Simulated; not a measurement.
What PBE and CCSD(T) cost for C2H4NS

C2H4NS has 8 atoms, and is taken here with a charge of +1 and with spin multiplicity 1. A run at the CCSD(T)/def2-TZVPP level (191 basis functions) needed 83 s, on 2 threads of an Arm Neoverse N1.

Neighbour distances include: C–S 1.66 Å, C–N 1.27 to 1.47 Å, C–C 1.48 Å, S–H 1.35 Å. Single points, run with an electronic-structure code. Settings: def2-TZVPP (191 functions). Each run used 2 threads of an Arm Neoverse N1.

Method     Energy (hartree)  Correlation energy (hartree)  HOMO–LUMO gap (eV)  Wall time  Notes
PBE-D4     −530.95915        –                             –                   3.0 s
r²SCAN-D4  −531.18226        –                             –                   6.5 s
B3LYP-D4   −531.31104        –                             –                   5.5 s
PBE0-D4    −530.99487        –                             6.77                4.5 s
ωB97M-V    −531.20809        –                             –                   14 s
CCSD(T)    −530.53024        −0.74521                      –                   83 s       8 frozen orbitals

With matching settings and hardware, r²SCAN-D4 took about 2.2 times as long as PBE-D4, ωB97M-V about 4.7 times and CCSD(T) about 28 times.

The CCSD(T) run was launched with:
    dft run in.yaml --threads 2 --pin off --events-out ev --progress --plain --max-ram 4352MiB

Each time is the wall time of a single run on a shared host, where other jobs can slow it. The program was a development build of December 2026, and later builds may differ in speed. Unless noted, its times include a search for a lower state from other starts. Results belong to these settings; their convergence is not shown here.
